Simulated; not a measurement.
# How long does r²SCAN take for CrPdN2?

The system is a crystal of composition CrPdN2. A run at the r²SCAN level (4 atoms, 12×12×12 k mesh) needed 95 s, on 1 thread of an Arm Neoverse V2. Every run below took under five minutes.

Cell: 4 atoms, space group R-3m, edges of 6.405 Å, angles of 25.1°, 10.36 Å³ per atom. Single points with forces, stress and populations, run with an electronic-structure code. Settings: a 12×12×12 k mesh; spin-polarised. Each one ran with 1 thread of an Arm Neoverse V2.
- PBE (plane waves to 420 eV with PAW; started from an earlier run; also bands on a path, DOS, Bader charges and fields on a grid): 79 s; no gap, pressure 0.0 GPa, largest force 0.001 eV/Å, net moment 0.70 μB
- r²SCAN (plane waves to 500 eV with PAW): 95 s; no gap, pressure −0.6 GPa, largest force 0.207 eV/Å, net moment 1.10 μB

No cost ratio is given, since the runs differ in settings.

The r²SCAN run was launched with `dft run input.yaml --threads 1 --pin off --max-ram 2560MiB --backend cpu --events-out ev --progress --plain --runs-dir out`.

Each time is the wall time of a single run on a shared host, where other jobs can slow it. The program was a development build of December 2026, and later builds may differ in speed. With spin, its times can include a search for a lower state. Some runs may not have reached the lowest state. Results belong to these settings; their convergence is not shown here.
